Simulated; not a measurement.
# How long does r²SCAN take for Na2Pt?

The system is a crystal of composition Na2Pt. A relaxation of cell and atoms at the r²SCAN level (6 atoms, 8×8×8 k mesh) needed 71 s, on 1 thread of an Arm Neoverse V2. Every run below took under five minutes.

Starting cell: 6 atoms, space group Fd-3m, edges of 5.447 Å, angles of 60°, 19.04 Å³ per atom. Relaxations of cell and atoms, computed with an electronic-structure code. Settings: an 8×8×8 k mesh; no spin polarisation. Hardware for each run: 1 thread of an Arm Neoverse V2.

| Method | Basis | Relaxed volume (Å³/atom) | Gap (eV) | Wall time |
| --- | --- | --- | --- | --- |
| PBE | PAW, 420 eV | 18.92 | none | 24 s |
| r²SCAN | PAW, 500 eV | 17.98 | none | 71 s |

No ratio is drawn from the two times, since the runs differ in settings.

The r²SCAN run was launched with `dft run input.yaml --threads 1 --pin off --max-ram 2560MiB --backend cpu --events-out ev --progress --plain --runs-dir out`.

Times are wall-clock times, each measured once on a shared host, where other jobs can slow it. The program was a development build of December 2026, and later builds may differ in speed. The results hold for the settings shown, and need not be converged.
